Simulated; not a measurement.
# C2H5B3: results and run times by method

C2H5B3 has 10 atoms, and is taken here with a charge of +1 and with spin multiplicity 2. A run at the PBE0-D4/def2-TZVP level (185 basis functions) finished in 1.2 s, on 4 threads of an AMD EPYC 9R45 (Zen 5), building on an earlier run. Every run below took under ten seconds.

Neighbour distances include: C–C 1.59 Å, B–C 1.54 to 1.70 Å, B–B 1.62 to 1.69 Å, C–H 1.09 Å. Single points, run with an electronic-structure code. Settings: def2-TZVP (185 functions); unrestricted; no search from other starts; started from an earlier run. Each run used 4 threads of an AMD EPYC 9R45 (Zen 5).

| Method | Energy (hartree) | Wall time |
| --- | --- | --- |
| PBE-D4 | −153.16564 | 0.90 s |
| r²SCAN-D4 | −153.29712 | 1.6 s |
| PBE0-D4 | −153.19445 | 1.2 s |

No ratio to PBE-D4 is drawn for r²SCAN-D4 or PBE0-D4, because of a start from an earlier run.

The PBE0-D4 run was launched with `dft run in.yaml --threads 4 --pin off --events-out ev --progress --plain --max-ram 3916MiB`.

Each time is the wall time of a single run on a host shared with other jobs, which makes it rough. The times of the program are those of a development build of December 2026. Results belong to these settings; their convergence is not shown here.
